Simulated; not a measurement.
# Timings for C2H6ClO2Sc: HF and r²SCAN

C2H6ClO2Sc has 12 atoms, and is taken here as neutral and with spin multiplicity 1. A run at the r²SCAN-D4/def2-SVP level (135 basis functions) finished in 3.6 s, on 2 threads of an Arm Neoverse V2. Every run below took under ten seconds.

Neighbour distances include: Sc–Cl 2.23 Å, Sc–O 1.79 Å, Sc–C 3.06 to 3.07 Å, C–O 1.40 Å. Single points, run with an electronic-structure code. Each run used 2 threads of an Arm Neoverse V2.

| Method | Basis | Energy (hartree) | HOMO–LUMO gap (eV) | Wall time | Notes |
| --- | --- | --- | --- | --- | --- |
| r²SCAN-D4 | def2-SVP (135 functions) | −1450.77092 | 4.79 | 3.6 s | no search from other starts |
| HF | STO-3G (53 functions) | −1433.04887 | – | 0.38 s |  |

No cost ratio is given, since the runs differ in settings.

The r²SCAN-D4/def2-SVP run was launched with `dft run input.yaml --threads 2 --pin off --max-ram 6090MiB --events-out events.jsonl --progress --plain --runs-dir runs`.

Each time is the wall time of a single run on a shared host, where other jobs can slow it. The program was a development build of December 2026, and later builds may differ in speed. Unless noted, its times include a search for a lower state from other starts. The results hold for the settings shown, and need not be converged.
